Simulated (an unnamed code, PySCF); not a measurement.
BSiH4O2F: results and run times by method

BSiH4O2F (SMILES OB(O)[SiH2]F) has 9 atoms, and is taken here as neutral and with spin multiplicity 1. A run at the CCSD(T)/def2-TZVPP level (222 basis functions) needed 1.9 min in the unnamed code, on 2 threads of an Intel Xeon Platinum 8259CL (Cascade Lake).

Neighbour distances include: Si–F 1.60 Å, B–Si 2.04 Å, B–O 1.35 to 1.37 Å, Si–H 1.49 Å. Single points, run with the unnamed code. Each run used 2 threads of an Intel Xeon Platinum 8259CL (Cascade Lake).

Method     Basis                       Energy (hartree)  Correlation energy (hartree)  HOMO–LUMO gap (eV)  Dipole (D)  Wall time  Notes
LDA        def2-TZVPP (222 functions)  −564.16738        –                             5.18                –           1.8 s
revPBE-D4  def2-TZVPP (222 functions)  −567.19118        –                             5.40                –           2.5 s
B97M-V     def2-TZVPP (222 functions)  −567.18575        –                             5.88                –           11 s
r²SCAN-D4  def2-TZVPP (222 functions)  −567.17574        –                             5.91                2.64        5.5 s      also forces
BHLYP-D4   def2-TZVPP (222 functions)  −567.22231        –                             9.84                –           3.9 s
HSE06-D4   def2-TZVPP (222 functions)  −566.90267        –                             6.81                –           4.3 s
PBE0-D4    def2-TZVPP (222 functions)  −566.92205        –                             7.59                –           3.8 s
PBE-QIDH   def2-TZVPP (222 functions)  −566.79950        –                             –                   –           7.5 s      9 frozen orbitals
MP2        def2-QZVPP (418 functions)  −566.46031        −1.02391                      –                   –           25 s       9 frozen orbitals
RPA@PBE    def2-TZVPP (222 functions)  −566.84056        −1.49062                      –                   –           7.5 s      9 frozen orbitals
CCSD(T)    def2-TZVPP (222 functions)  −566.41635        −1.00248                      –                   –           1.9 min    9 frozen orbitals

At the same numerical settings on the same kind of machine, PBE-QIDH/def2-TZVPP took about 4.2 times as long as LDA/def2-TZVPP, RPA@PBE/def2-TZVPP about 4.2 times and CCSD(T)/def2-TZVPP about 63 times. No ratio to LDA/def2-TZVPP is drawn for r²SCAN-D4/def2-TZVPP or MP2/def2-QZVPP, since the runs differ in settings.

Another geometry was used too. Neighbour distances include: Si–F 1.64 Å, B–Si 2.03 Å, B–O 1.36 Å, Si–H 1.49 to 1.50 Å. NMR calculations, computed with PySCF 2.14.0 (with in-house routines). Settings: density fitting. Hardware for each run: 1 thread of an Arm Neoverse N1.

Method  Basis                     Mean H shielding (ppm)  HOMO–LUMO gap (eV)  Notes
PBE     pcSseg-2 (243 functions)  26.66                   5.44
PBE0    pcSseg-1 (112 functions)  26.12                   7.86                continuum solvent, water; also field gradients

The CCSD(T)/def2-TZVPP run was launched with:
    dft run in.yaml --threads 2 --pin off --events-out ev --progress --plain --max-ram 4352MiB

Each time is the wall time of a single run on a host shared with other jobs, which makes it rough. The unnamed code was a development build of December 2026, and later builds may differ in speed. Unless noted, its times include a search for a lower state from other starts. The results hold for the settings shown, and need not be converged.
